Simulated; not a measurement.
# How long does CCSD(T) take for CH4BFN?

CH4BFN (SMILES [CH2]B(N)F) has 8 atoms, and is taken here as neutral and with spin multiplicity 2. A run at the CCSD(T)/def2-SVP level (76 basis functions) needed 35 s, on 1 thread of an AMD EPYC (Zen 3). Every run below took under a minute.

Neighbour distances include: B–F 1.35 Å, B–N 1.41 Å, B–C 1.54 Å, N–H 1.01 Å. Single points, run with an electronic-structure code. Settings: unrestricted. Each one ran with 1 thread of an AMD EPYC (Zen 3).

| Method | Basis | Energy (hartree) | Correlation energy (hartree) | Dipole (D) | Wall time | Notes |
| --- | --- | --- | --- | --- | --- | --- |
| PBE0 | def2-TZVPD (187 functions) | −219.86681 | – | 2.28 | 23 s | also forces |
| MP2 | def2-TZVPP (180 functions) | −219.64538 | −0.69818 | – | 12 s | 4 frozen orbitals |
| CCSD(T) | def2-SVP (76 functions) | −219.28058 | −0.59590 | – | 35 s | 4 frozen orbitals |

No ratio to PBE0/def2-TZVPD is drawn for MP2/def2-TZVPP or CCSD(T)/def2-SVP, since the runs differ in settings.

Another geometry was used too. Neighbour distances include: B–F 1.35 Å, B–N 1.40 Å, B–C 1.51 Å, N–H 1.00 to 1.01 Å. Single point, run with an electronic-structure code. Settings: def2-SVP (76 functions); unrestricted; no search from other starts. r²SCAN-D4 took 8.1 s on 1 thread of an AMD EPYC (Zen 3). Result: energy −219.73720 hartree.

The CCSD(T)/def2-SVP run was launched with `dft run input.yaml --threads 1 --pin off --max-ram 2610MiB --events-out events.jsonl --progress --plain --runs-dir runs`.

Times are wall-clock times, each measured once on a host shared with other jobs, which makes it rough. The times of the program are those of a development build of December 2026. Unless noted, its times include a search for a lower state from other starts. The results hold for the settings shown, and need not be converged.
